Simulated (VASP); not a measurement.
# How long does r²SCAN take for KPdO3?

The system is a crystal of composition KPdO3. A run at the r²SCAN level (5 atoms, 6×6×6 k mesh) took 2.3 min in VASP, with 1 MPI rank on an Intel Xeon Platinum 8259CL (Cascade Lake).

Cell: 5 atoms, space group Pm-3m, edges of 4.070 Å, angles of 90°, 13.48 Å³ per atom. Single points, run with VASP 6.6.1. Settings: a 6×6×6 k mesh; no spin polarisation.

| Method | Basis | Gap (eV) | Pressure (GPa) | Wall time | Hardware | Notes |
| --- | --- | --- | --- | --- | --- | --- |
| LDA | PAW (K_sv, O, Pd), 600 eV | none | −13.3 | 42 s | 1 MPI rank, AMD EPYC 7R43 (Zen 3) |  |
| PBEsol | PAW (K_sv, O, Pd), 600 eV | none | −8.6 | 42 s | 1 MPI rank, AMD EPYC 7R43 (Zen 3) |  |
| r²SCAN | PAW (K_sv, O, Pd), 660 eV | none | −7.5 | 2.3 min | 1 MPI rank, Intel Xeon Platinum 8259CL (Cascade Lake) | also fields on a grid |

No ratio to LDA is drawn for r²SCAN, since the runs differ in hardware and settings. The time of r²SCAN includes a first step with PBE, which took 40 s.

Each step of the r²SCAN run was launched with `mpirun -np 1 vasp_std > vasp.out`.

Each time is the wall time of a single run on a host shared with other jobs, which makes it rough. Results belong to these settings; their convergence is not shown here.
